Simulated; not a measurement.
# What PBE and CCSD(T) cost for MgBeH2

MgBeH2 has 4 atoms, and is taken here as neutral and with spin multiplicity 5, which need not be its ground state. A run at the CCSD(T)/def2-QZVPP level (159 basis functions) finished in 11 s, on 4 threads of an Arm Neoverse V2. Every run below took under a minute.

Neighbour distances: Mg–Be 2.57 Å, Mg–H 1.71 to 2.01 Å, Be–H 1.42 Å. Single points, run with an electronic-structure code.

| Method | Basis | Energy (hartree) | Correlation energy (hartree) | Wall time | Hardware | Notes |
| --- | --- | --- | --- | --- | --- | --- |
| BLYP | 6-31G (26 functions) | −215.68865 | – | 2.8 s | 1 thread, Arm Neoverse V2 | unrestricted |
| PBE | 6-31G (26 functions) | −215.54375 | – | 1.3 s | 1 thread, Arm Neoverse V2 | unrestricted |
| r²SCAN | 6-31G (26 functions) | −215.67203 | – | 2.7 s | 1 thread, Arm Neoverse V2 | unrestricted |
| HF | 6-31G (26 functions) | −215.13242 | – | 0.24 s | 1 thread, Arm Neoverse V2 | unrestricted |
| B3LYP | 6-31G (26 functions) | −215.72355 | – | 1.5 s | 1 thread, Arm Neoverse V2 | unrestricted |
| PBE0 | 6-31G (26 functions) | −215.56857 | – | 0.87 s | 1 thread, Arm Neoverse V2 | unrestricted |
| ωB97M-V | 6-31G (26 functions) | −215.64237 | – | 7.5 s | 1 thread, Arm Neoverse V2 | unrestricted |
| PBE-QIDH | 6-31G (26 functions) | −215.45417 | – | 1.1 s | 1 thread, Arm Neoverse V2 | 6 frozen orbitals; unrestricted |
| RPA@PBE | 6-31G (26 functions) | −215.21700 | −0.11022 | 2.3 s | 1 thread, Arm Neoverse V2 | 6 frozen orbitals; unrestricted |
| MRCISD+Q(6,7) | 6-31G* (38 functions) | −215.19610 | – | 1.3 s | 1 thread, Arm Neoverse V2 | frozen core; restricted open-shell |
| CCSD(T) | 6-31G (26 functions) | −215.17147 | −0.03905 | 0.54 s | 1 thread, Arm Neoverse V2 | 6 frozen orbitals; unrestricted |
| CCSD(T) | def2-QZVPP (159 functions) | −215.25112 | −0.07411 | 11 s | 4 threads, Arm Neoverse V2 | 6 frozen orbitals; unrestricted |
| CCSDT(Q) | 6-31G (26 functions) | −215.17242 | −0.03998 | 1.6 s | 1 thread, Arm Neoverse V2 | 6 frozen orbitals; unrestricted |
| CCSDTQ | 6-31G (26 functions) | −215.17243 | −0.04000 | 9.0 s | 1 thread, Arm Neoverse V2 | 6 frozen orbitals; unrestricted |
| full CI | 6-31G (26 functions) | −215.17241 | – | 4.8 s | 1 thread, Arm Neoverse V2 | 6 frozen orbitals; restricted open-shell |

No ratio to PBE/6-31G is drawn for the higher levels, because of different hardware or settings or searches for a lower state. CCSDTQ/6-31G lies 0.96 millihartree below CCSD(T)/6-31G. The T1 diagnostic reaches 0.047, so coupled cluster is less dependable here than usual.

The CCSD(T)/def2-QZVPP run was launched with `dft run in.yaml --threads 4 --pin off --events-out ev --progress --plain --max-ram 9574MiB`.

Each time is the wall time of a single run on a host shared with other jobs, which makes it rough. The times of the program are those of a development build of December 2026. Unless noted, its times include a search for a lower state from other starts. The results hold for the settings shown, and need not be converged.
